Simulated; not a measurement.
Sn2H2 at 4 levels of theory: results, times and hardware

Sn2H2 has 4 atoms, and is taken here as neutral and with spin multiplicity 1. A run at the CCSD(T)/def2-TZVPPD level (146 basis functions) finished in 25 s, on 4 threads of an Arm Neoverse V2, building on an earlier run. Every run below took under a minute.

Neighbour distances: Sn–Sn 2.82 Å, Sn–H 1.81 Å. Single points, run with an electronic-structure code. Settings: no search from other starts; core potential; started from an earlier run. Hardware for each run: 4 threads of an Arm Neoverse V2.

Method     Basis                        Energy (hartree)  Correlation energy (hartree)  HOMO–LUMO gap (eV)  Wall time  Notes
PBE-D4     def2-TZVPD (130 functions)   −429.75167        –                             –                   1.0 s
r²SCAN-D4  def2-TZVPD (130 functions)   −429.90815        –                             0.15                2.0 s
PBE0-D4    def2-TZVPD (130 functions)   −429.76443        –                             1.39                1.3 s
CCSD(T)    def2-TZVPPD (146 functions)  −428.46170        −0.64049                      –                   25 s       8 frozen orbitals

No ratio to PBE-D4/def2-TZVPD is drawn for r²SCAN-D4/def2-TZVPD, PBE0-D4/def2-TZVPD or CCSD(T)/def2-TZVPPD, because of different settings or a start from an earlier run.

The CCSD(T)/def2-TZVPPD run was launched with:
    dft run in.yaml --threads 4 --pin off --events-out ev --progress --plain --max-ram 3916MiB

Each time is the wall time of a single run on a host shared with other jobs, which makes it rough. The times of the program are those of a development build of December 2026. Results belong to these settings; their convergence is not shown here.
